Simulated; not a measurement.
# BeI2 at 7 levels of theory: results, times and hardware

The system is a crystal of composition BeI2. A run at the G₀W₀@PBE level (3 atoms, 4×4×4 k mesh) finished in 25 min, on 2 threads of an Arm Neoverse V2.

Cell: 3 atoms, space group R3m, edges of 7.336 Å, angles of 29.9°, 28.96 Å³ per atom. Single points, computed with an electronic-structure code. Settings: no spin polarisation.

| Method | Basis | k mesh | Gap (eV) | Pressure (GPa) | Largest force (eV/Å) | Wall time | Hardware | Notes |
| --- | --- | --- | --- | --- | --- | --- | --- | --- |
| PBE | PAW, 420 eV | 8×8×8 | 1.37 | 0.7 | 0.091 | 7.5 s | 2 threads, Arm Neoverse V1 | also forces, stress and bands on a path |
| r²SCAN | PAW, 500 eV | 8×8×8 | 1.70 | 0.7 | 0.038 | 17 s | 2 threads, Arm Neoverse V1 | also forces, stress and bands on a path |
| HSE06 | PAW, 420 eV | 4×4×4 | 2.09 | 0.4 | 0.206 | 45 s | 4 threads, Arm Neoverse V2 | also forces, stress, bands on a path and fields on a grid |
| G₀W₀@HSE06 | PAW, 420 eV | 4×4×4 | 2.72 | – | – | 8.9 min | 2 threads, Arm Neoverse V2 | 326 empty bands; screening to 140 eV; contour deformation |
| G₀W₀@LDA | PAW, 420 eV | 4×4×4 | 2.32 | – | – | 5.8 min | 2 threads, Arm Neoverse V2 | 326 empty bands; screening to 140 eV; contour deformation |
| G₀W₀@PBE | PAW, 420 eV | 4×4×4 | 2.47 | – | – | 25 min | 2 threads, Arm Neoverse V2 | 600 empty bands; screening to 210 eV; contour deformation |

No ratio to PBE is drawn for the higher levels, since the runs differ in hardware or settings. The 2.72 eV of G₀W₀@HSE06 is a quasiparticle gap; its starting point has 2.09 eV.

Starting cell: 3 atoms, space group R3m, edges of 7.342 Å, angles of 29.6°, 28.41 Å³ per atom. Relaxation of cell and atoms, computed with an electronic-structure code. Further output: fields on a grid. Settings: plane waves to 500 eV with PAW; an 8×8×8 k mesh; no spin polarisation. r²SCAN+rVV10 took 2.7 min on 2 threads of an Intel Xeon at 2.5 GHz (Skylake/Cascade Lake). Result: relaxed volume 28.96 Å³/atom, gap 1.67 eV.

The G₀W₀@PBE run was launched with `dft run input.yaml --threads 2 --pin off --max-ram 3686MiB --backend cpu --events-out ev --progress --plain --runs-dir out`.

Each time is the wall time of a single run on a shared host, where other jobs can slow it. The program was a development build of December 2026, and later builds may differ in speed. Gaps are read on the k mesh, which can miss the band edges. Results belong to these settings; their convergence is not shown here.
